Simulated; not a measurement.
How long does r²SCAN take for SrAg2SiS4?

The system is a crystal of composition SrAg2SiS4. A relaxation of cell and atoms at the r²SCAN level (8 atoms, 6×6×6 k mesh) finished in 79 s, on 4 threads of an AMD EPYC (Zen 3). Every run below took under five minutes.

Starting cell: 8 atoms, space group I-42m, edges of 6.176 Å, angles of 113.2°, 113.2° and 102.2°, 22.41 Å³ per atom. Relaxations of cell and atoms, computed with an electronic-structure code. Settings: a 6×6×6 k mesh; no spin polarisation. Each run used 4 threads of an AMD EPYC (Zen 3).

Method      Basis        Relaxed volume (Å³/atom)  Gap (eV)  Wall time
PBE-D3(BJ)  PAW, 420 eV  21.26                     0.65      63 s
PBEsol      PAW, 420 eV  21.13                     0.63      65 s
r²SCAN      PAW, 500 eV  21.95                     1.18      79 s

No ratio to PBE-D3(BJ) is drawn for r²SCAN, since the runs differ in settings.

The r²SCAN run was launched with:
    dft run input.yaml --threads 4 --pin off --max-ram 10240MiB --backend cpu --events-out ev --progress --plain --runs-dir out

Each time is the wall time of a single run on a host shared with other jobs, which makes it rough. The times of the program are those of a development build of December 2026. Gaps are read on the k mesh, which can miss the band edges. Results belong to these settings; their convergence is not shown here.
